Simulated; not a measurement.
# Timings for Zn2SbN3: PBEsol and r²SCAN

The system is a crystal of composition Zn2SbN3. A relaxation of cell and atoms at the r²SCAN+rVV10 level (6 atoms, 12×12×4 k mesh) finished in 51 s, on 2 threads of an Arm Neoverse V1. Every run below took under a minute.

Starting cell: 6 atoms, space group P-3m1, edges of 3.154, 3.154 and 7.851 Å, angles of 90°, 90° and 120°, 11.27 Å³ per atom. Relaxation of cell and atoms, computed with an electronic-structure code. Settings: plane waves to 500 eV with PAW; a 12×12×4 k mesh; no spin polarisation. r²SCAN+rVV10 took 51 s on 2 threads of an Arm Neoverse V1. Result: relaxed volume 11.27 Å³/atom, no gap.

Starting cell: 6 atoms, space group P1, edges of 3.112, 3.185 and 7.884 Å, angles of 91.6°, 90.1° and 119.5°, 11.33 Å³ per atom. Relaxation of cell and atoms, run with an electronic-structure code. Settings: plane waves to 420 eV with PAW; a 6×6×2 k mesh; no spin polarisation. PBEsol took 37 s on 2 threads of an Intel Xeon 6975P-C (Granite Rapids). Result: relaxed volume 11.96 Å³/atom, no gap.

The r²SCAN+rVV10 run was launched with `dft run input.yaml --threads 2 --pin off --max-ram 2211MiB --backend cpu --events-out ev --progress --plain --runs-dir out`.

Times are wall-clock times, each measured once on a host shared with other jobs, which makes it rough. The times of the program are those of a development build of December 2026. Results belong to these settings; their convergence is not shown here.
